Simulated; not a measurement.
The cost of calculations on Sn12H17O20

Sn12H17O20 has 49 atoms, and is taken here with a charge of +3 and with spin multiplicity 1. A run at the RPA@PBE/def2-SVP level (677 basis functions) needed 15 s, on one NVIDIA H100 GPU and 4 threads of an AMD EPYC 7R13 (Zen 3), building on an earlier run. Every run below took under a minute.

Neighbour distances: Sn–Sn 3.30 to 3.45 Å, Sn–O 2.03 to 2.31 Å, Sn–H 1.70 to 1.71 Å, O–H 0.98 Å. Single points, run with an electronic-structure code. Settings: def2-SVP (677 functions); no search from other starts; core potential; started from an earlier run. Each run used one NVIDIA H100 GPU and 4 threads of an AMD EPYC 7R13 (Zen 3).

Method     Energy (hartree)  Correlation energy (hartree)  HOMO–LUMO gap (eV)  Wall time  Notes
LDA        −4070.42120       –                             2.56                5.0 s      density fitting
PBE-D4     −4083.57472       –                             2.67                6.0 s      density fitting; also forces
r²SCAN-D4  −4085.37598       –                             3.10                5.5 s      density fitting
PBE0-D4    −4083.60685       –                             4.76                6.0 s      density fitting
MP2        −4071.17405       −5.15906                      –                   11 s       68 frozen orbitals
RPA@PBE    −4073.22256       −7.85103                      –                   15 s       68 frozen orbitals

No ratio to PBE-D4 is drawn for the higher levels, since the runs differ in settings.

The RPA@PBE run was launched with:
    dft run in.yaml --threads 4 --pin off --events-out ev --progress --plain --max-ram 46080MiB --backend cuda --devices 0, --max-vram 37GiB

Each time is the wall time of a single run on a shared host, where other jobs can slow it. Other jobs may have used the GPU too. The times of the program are those of a development build of December 2026. Results belong to these settings; their convergence is not shown here.
